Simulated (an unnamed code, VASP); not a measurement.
# What r²SCAN cost for CsLi2Br3

The system is a crystal of composition CsLi2Br3. A relaxation of cell and atoms at the r²SCAN+rVV10 level (6 atoms, 4×4×6 k mesh) took 77 s in the unnamed code, on 2 threads of an AMD EPYC 9R45 (Zen 5).

Starting cell: 6 atoms, space group Cmmm, edges of 9.350, 9.350 and 3.825 Å, angles of 90°, 90° and 141.9°, 34.40 Å³ per atom. Relaxation of cell and atoms, run with the unnamed code. Further output: fields on a grid. Settings: plane waves to 500 eV with PAW; a 4×4×6 k mesh; no spin polarisation. r²SCAN+rVV10 took 77 s on 2 threads of an AMD EPYC 9R45 (Zen 5). Result: relaxed volume 34.45 Å³/atom, gap 2.56 eV.

Another cell: 6 atoms, space group Cmmm, edges of 8.263, 8.263 and 4.914 Å, angles of 90°, 90° and 142.5°, 34.01 Å³ per atom. Single point with forces, stress and fields on a grid, run with VASP 6.6.1. Settings: plane waves to 750 eV with PAW (Br, Cs_sv, Li_sv); a 4×4×6 k mesh; no spin polarisation; PBEsol. Result: gap 3.69 eV, pressure 0.0 GPa.

The r²SCAN+rVV10 run was launched with `dft run input.yaml --threads 2 --pin off --max-ram 2211MiB --backend cpu --events-out ev --progress --plain --runs-dir out`.

Each time is the wall time of a single run on a shared host, where other jobs can slow it. The unnamed code was a development build of December 2026, and later builds may differ in speed. Gaps are read on the k mesh, which can miss the band edges. Results belong to these settings; their convergence is not shown here.
